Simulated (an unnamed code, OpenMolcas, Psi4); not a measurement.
# The cost of calculations on C4H10Zn

C4H10Zn has 15 atoms, and is taken here with a charge of +1 and with spin multiplicity 2. A run at the CCSD(T)/def2-TZVPP level (328 basis functions) needed 39 s in the unnamed code, on one NVIDIA H100 GPU and 2 threads of an AMD EPYC 7R13 (Zen 3).

Neighbour distances: Zn–C 1.96 Å, C–C 1.53 Å, C–H 1.09 to 1.10 Å. Single points, computed with the unnamed code. Settings: unrestricted. Hardware for each run: one NVIDIA H100 GPU and 2 threads of an AMD EPYC 7R13 (Zen 3).

| Method | Basis | Energy (hartree) | Correlation energy (hartree) | Wall time | Notes |
| --- | --- | --- | --- | --- | --- |
| PBE-D4 | def2-TZVPP (328 functions) | −1937.09211 | – | 7.5 s |  |
| r²SCAN-D4 | def2-TZVPP (328 functions) | −1937.46551 | – | 7.0 s |  |
| B3LYP-D4 | def2-TZVPP (328 functions) | −1937.65275 | – | 4.7 s |  |
| PBE0-D4 | def2-TZVPP (328 functions) | −1937.13273 | – | 4.8 s |  |
| ωB97M-V | def2-TZVPP (328 functions) | −1937.36346 | – | 12 s |  |
| B2PLYP | def2-TZVPP (328 functions) | −1937.13308 | – | 5.5 s | 13 frozen orbitals |
| MP2 | def2-QZVPP (628 functions) | −1936.15842 | −1.26622 | 7.0 s | 13 frozen orbitals |
| CCSD(T) | def2-TZVPP (328 functions) | −1936.08580 | −1.24253 | 39 s | 13 frozen orbitals |

No ratio to PBE-D4/def2-TZVPP is drawn for the higher levels, because of different settings or searches for a lower state.

Another geometry was used too. Neighbour distances: Zn–C 2.04 Å, C–C 1.50 Å, C–H 1.10 to 1.11 Å. Single points, run with the unnamed code. Settings: def2-SVP (137 functions); unrestricted. Each run used 8 threads of an Arm Neoverse V1.

| Method | Energy (hartree) | Correlation energy (hartree) | Wall time | Notes |
| --- | --- | --- | --- | --- |
| PBE | −1936.65893 | – | 1.6 s |  |
| HF | −1934.44545 | – | 1.9 s |  |
| RPA@PBE | −1935.85513 | −1.46833 | 6.6 s | 9 frozen orbitals |

No ratio to PBE is drawn for RPA@PBE, because of searches for a lower state. ⟨S²⟩ of the unrestricted determinant reaches 0.90, against 0.75 for a pure spin state.

Neighbour distances: Zn–C 1.96 Å, C–C 1.53 Å, C–H 1.09 to 1.10 Å. Single points, run with Psi4 1.11. Settings: 6-31G* (110 functions); unrestricted.

| Method | Energy (hartree) | Correlation energy (hartree) | Notes |
| --- | --- | --- | --- |
| BLYP | −1937.16722 | – |  |
| TPSS | −1937.23830 | – |  |
| HF | −1934.47320 | – | also forces |
| ωB97M-V | −1936.97700 | – |  |
| DSD-PBEP86 | −1936.03153 | – | 9 frozen orbitals; density fitting for correlation |
| MP2 | −1935.29074 | −0.81755 | 9 frozen orbitals |
| MP3 | −1935.28563 | −0.81244 | 9 frozen orbitals |

The geometry is the same as just above. Single points, run with OpenMolcas 26.06. Settings: 6-31G* (110 functions); unrestricted. Each one ran with 1 thread of an Intel Xeon 6975P-C (Granite Rapids).

| Method | Energy (hartree) |
| --- | --- |
| PBE | −1936.68917 |
| r²SCAN | −1937.06470 |
| HF | −1934.47320 |
| PBE0 | −1936.74462 |

The CCSD(T)/def2-TZVPP run was launched with `dft run in.yaml --threads 2 --pin off --events-out ev --progress --plain --max-ram 22528MiB --backend cuda --devices 0, --max-vram 18GiB`.

Each time is the wall time of a single run on a host shared with other jobs, which makes it rough. Other jobs may have used the GPU too. The unnamed code was a development build of December 2026, and later builds may differ in speed. Unless noted, its times include a search for a lower state from other starts. Results belong to these settings; their convergence is not shown here.
